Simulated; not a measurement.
# C4H8ClNOZr: results and run times by method

C4H8ClNOZr has 16 atoms, and is taken here with a charge of +1 and with spin multiplicity 2. A run at the MP2/def2-QZVPP level (733 basis functions) finished in 28 s, on one NVIDIA H100 GPU and 2 threads of an AMD EPYC 7R13 (Zen 3). Every run below took under a minute.

Neighbour distances include: Zr–Cl 2.38 Å, Zr–O 1.91 Å, Zr–N 1.99 Å, Zr–C 2.20 to 2.89 Å. Single points, computed with an electronic-structure code. Settings: unrestricted; core potential. Hardware for each run: one NVIDIA H100 GPU and 2 threads of an AMD EPYC 7R13 (Zen 3).

| Method | Basis | Energy (hartree) | Correlation energy (hartree) | Wall time | Notes |
| --- | --- | --- | --- | --- | --- |
| PBE-D4 | def2-TZVPP (396 functions) | −793.91102 | – | 16 s |  |
| r²SCAN-D4 | def2-TZVPP (396 functions) | −794.26551 | – | 17 s |  |
| B3LYP-D4 | def2-TZVPP (396 functions) | −794.48627 | – | 14 s |  |
| PBE0-D4 | def2-TZVPP (396 functions) | −793.92766 | – | 10 s |  |
| ωB97M-V | def2-TZVPP (396 functions) | −794.19116 | – | 17 s |  |
| B2PLYP | def2-TZVPP (396 functions) | −793.97483 | – | 18 s | 11 frozen orbitals |
| MP2 | def2-TZVPP (396 functions) | −793.05504 | −1.58764 | 12 s | 11 frozen orbitals |
| MP2 | def2-QZVPP (733 functions) | −793.22593 | −1.72898 | 28 s | 11 frozen orbitals |

No ratio to PBE-D4/def2-TZVPP is drawn for the higher levels, because of different settings or searches for a lower state.

The MP2/def2-QZVPP run was launched with `dft run in.yaml --threads 2 --pin off --events-out ev --progress --plain --max-ram 22528MiB --backend cuda --devices 0, --max-vram 18GiB`.

Times are wall-clock times, each measured once on a host shared with other jobs, which makes it rough. Other jobs may have used the GPU too. The program was a development build of December 2026, and later builds may differ in speed. Unless noted, its times include a search for a lower state from other starts. The results hold for the settings shown, and need not be converged.
